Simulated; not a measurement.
# How long does CCSD(T) take for Si2NH6SBr?

Si2NH6SBr (SMILES [SiH3]N(S)[SiH2]Br) has 11 atoms, and is taken here as neutral and with spin multiplicity 1. A run at the CCSD(T)/def2-SVP level (130 basis functions) finished in 11 s, on 2 threads of an Intel Xeon 6975P-C (Granite Rapids). Every run below took under a minute.

Neighbour distances include: Si–Br 2.24 Å, N–S 1.74 Å, Si–N 1.74 to 1.77 Å, S–H 1.36 Å. Single points, computed with an electronic-structure code. Hardware for each run: 2 threads of an Intel Xeon 6975P-C (Granite Rapids).

| Method | Basis | Energy (hartree) | Correlation energy (hartree) | Wall time | Notes |
| --- | --- | --- | --- | --- | --- |
| MP2 | def2-TZVPP (289 functions) | −3606.80504 | −0.90987 | 7.8 s | 25 frozen orbitals |
| CCSD(T) | def2-SVP (130 functions) | −3605.96685 | −0.80500 | 11 s | 25 frozen orbitals |

No ratio is drawn from the two times, since the runs differ in settings.

Another geometry was used too. Neighbour distances include: Si–Br 2.21 Å, N–S 1.72 Å, Si–N 1.73 to 1.75 Å, S–H 1.35 Å. Single point, run with an electronic-structure code. Settings: def2-SVP (130 functions); no search from other starts. r²SCAN-D4 took 1.5 s on 2 threads of an Intel Xeon 6975P-C (Granite Rapids). Result: energy −3608.97204 hartree, HOMO–LUMO gap 5.05 eV.

The CCSD(T)/def2-SVP run was launched with `dft run input.yaml --threads 2 --pin off --max-ram 5220MiB --events-out events.jsonl --progress --plain --runs-dir runs`.

Each time is the wall time of a single run on a host shared with other jobs, which makes it rough. The program was a development build of December 2026, and later builds may differ in speed. Unless noted, its times include a search for a lower state from other starts. Results belong to these settings; their convergence is not shown here.
